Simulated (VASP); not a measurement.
The cost of calculations on Ti3AlB3

The system is a crystal of composition Ti3AlB3. A run at the r²SCAN level (7 atoms, 10×10×4 k mesh) took 8.6 min in VASP, with 1 MPI rank on an AMD EPYC (Zen 5).

Cell: 7 atoms, space group P4/mmm, edges of 3.184, 3.184 and 8.666 Å, angles of 90°, 12.55 Å³ per atom. Single points with forces and stress, computed with VASP 6.6.1. Settings: a 10×10×4 k mesh; no spin polarisation.

Method  Basis                       Gap (eV)  Pressure (GPa)  Largest force (eV/Å)  Wall time  Hardware
PBE     PAW (Al, B, Ti_sv), 500 eV  none      0.0             0.003                 2.8 min    1 MPI rank, Intel Xeon Platinum 8481C (Sapphire Rapids)
r²SCAN  PAW (Al, B, Ti_sv), 550 eV  none      −0.4            0.054                 8.6 min    1 MPI rank, AMD EPYC (Zen 5)

No cost ratio is given, since the runs differ in hardware and settings. The time of r²SCAN includes a first step with PBE, which took 2.1 min.

Each step of the r²SCAN run was launched with:
    mpirun -np 1 vasp_std > vasp.out

Times are wall-clock times, each measured once on a shared host, where other jobs can slow it. Results belong to these settings; their convergence is not shown here.
